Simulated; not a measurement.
The cost of calculations on BeN2

BeN2 has 3 atoms, and is taken here as neutral and with spin multiplicity 3, which need not be its ground state. A run at the CCSD(T)/def2-QZVPP level (150 basis functions) took 26 s, on 4 threads of an Arm Neoverse V1. Every run below took under a minute.

Neighbour distances: N–N 1.25 Å, Be–N 1.51 to 1.56 Å. Single points, computed with an electronic-structure code. Settings: def2-QZVPP (150 functions); unrestricted.

Method   Energy (hartree)  Correlation energy (hartree)  Wall time  Hardware                    Notes
BLYP     −124.18029        –                             10 s       1 thread, Arm Neoverse V1
PBE      −124.04885        –                             9.5 s      1 thread, Arm Neoverse V1
B97M-V   −124.19204        –                             28 s       1 thread, Arm Neoverse V1
r²SCAN   −124.13160        –                             17 s       1 thread, Arm Neoverse V1
HF       −123.50534        –                             12 s       1 thread, Arm Neoverse V1
B3LYP    −124.20187        –                             8.5 s      1 thread, Arm Neoverse V1
PBE0     −124.04495        –                             9.0 s      1 thread, Arm Neoverse V1
ωB97M-V  −124.15592        –                             36 s       1 thread, Arm Neoverse V1
B2PLYP   −124.10970        –                             23 s       1 thread, Arm Neoverse V1   3 frozen orbitals
CCSD(T)  −123.95380        −0.44846                      26 s       4 threads, Arm Neoverse V1  3 frozen orbitals

No ratio to PBE is drawn for the higher levels, because of different hardware or searches for a lower state.

The CCSD(T) run was launched with:
    dft run in.yaml --threads 4 --pin off --events-out ev --progress --plain --max-ram 9574MiB

Times are wall-clock times, each measured once on a shared host, where other jobs can slow it. The times of the program are those of a development build of December 2026. Unless noted, its times include a search for a lower state from other starts. The results hold for the settings shown, and need not be converged.
